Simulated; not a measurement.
# The cost of calculations on CH7FOSi2

CH7FOSi2 (SMILES O[SiH2][SiH2]CF) has 12 atoms, and is taken here as neutral and with spin multiplicity 1. A run at the CCSD(T)/def2-TZVPP level (275 basis functions) took 4.4 min, on 4 threads of an Arm Neoverse V1.

Neighbour distances include: Si–Si 2.35 Å, Si–O 1.65 Å, Si–C 1.90 Å, C–F 1.39 Å. Single points, computed with an electronic-structure code. Hardware for each run: 4 threads of an Arm Neoverse V1.

| Method | Basis | Energy (hartree) | Correlation energy (hartree) | HOMO–LUMO gap (eV) | Dipole (D) | Wall time | Notes |
| --- | --- | --- | --- | --- | --- | --- | --- |
| PBE-D4 | def2-TZVPP (275 functions) | −795.97992 | – | 5.02 | 1.27 | 3.1 s | also forces |
| r²SCAN-D4 | def2-TZVPP (275 functions) | −796.35326 | – | 5.63 | 1.34 | 6.5 s | also forces |
| PBE0-D4 | def2-TZVPP (275 functions) | −796.04469 | – | 7.11 | – | 3.8 s |  |
| ωB97M-V | def2-TZVPP (275 functions) | −796.38587 | – | 10.86 | 1.38 | 15 s | also forces |
| ωB97X-V | def2-TZVPP (275 functions) | −796.34816 | – | 11.40 | – | 11 s |  |
| B2PLYP | def2-TZVPP (275 functions) | −796.12506 | – | – | – | 7.0 s | 13 frozen orbitals |
| MP2 | def2-QZVPP (521 functions) | −795.26771 | −0.98299 | – | – | 30 s | 13 frozen orbitals |
| CCSD(T) | def2-TZVPP (275 functions) | −795.24883 | −0.99228 | – | – | 4.4 min | 13 frozen orbitals |

At the same numerical settings on the same kind of machine, r²SCAN-D4/def2-TZVPP took about 2.1 times as long as PBE-D4/def2-TZVPP, and ωB97M-V/def2-TZVPP about 4.9 times. No ratio to PBE-D4/def2-TZVPP is drawn for the other higher levels, since the runs differ in settings.

The CCSD(T)/def2-TZVPP run was launched with `dft run in.yaml --threads 4 --pin off --events-out ev --progress --plain --max-ram 10444MiB`.

Each time is the wall time of a single run on a shared host, where other jobs can slow it. The times of the program are those of a development build of December 2026. Unless noted, its times include a search for a lower state from other starts. Results belong to these settings; their convergence is not shown here.
